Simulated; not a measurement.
# Timings for GaAlNH5: r²SCAN50 and ωB97X-V

GaAlNH5 has 8 atoms, and is taken here with a charge of −1 and with spin multiplicity 2. A run at the ωB97X-V/def2-TZVPP level (191 basis functions) finished in 26 s, on 2 threads of an Arm Neoverse V1.

Neighbour distances include: Ga–Al 2.51 Å, Ga–N 1.82 Å, Ga–H 1.58 Å, Al–H 1.59 Å. Single point with forces, run with an electronic-structure code. Settings: def2-TZVPP (191 functions); unrestricted. ωB97X-V took 26 s on 2 threads of an Arm Neoverse V1. Result: energy −2224.84390 hartree.

Another geometry was used too. Neighbour distances include: Ga–Al 2.41 Å, Ga–N 1.75 Å, Ga–H 1.51 Å, Al–H 1.53 Å. The geometry need not be a minimum. Single point with forces, computed with an electronic-structure code. Settings: x2c-TZVPPall (191 functions); unrestricted. r²SCAN50 took 17 s on 2 threads of an Arm Neoverse V1. Result: energy −2244.37069 hartree.

The ωB97X-V/def2-TZVPP run was launched with `dft run in.yaml --threads 2 --pin off --events-out ev --progress --plain --max-ram 4352MiB`.

Each time is the wall time of a single run on a shared host, where other jobs can slow it. The times of the program are those of a development build of December 2026. Unless noted, its times include a search for a lower state from other starts. The results hold for the settings shown, and need not be converged.
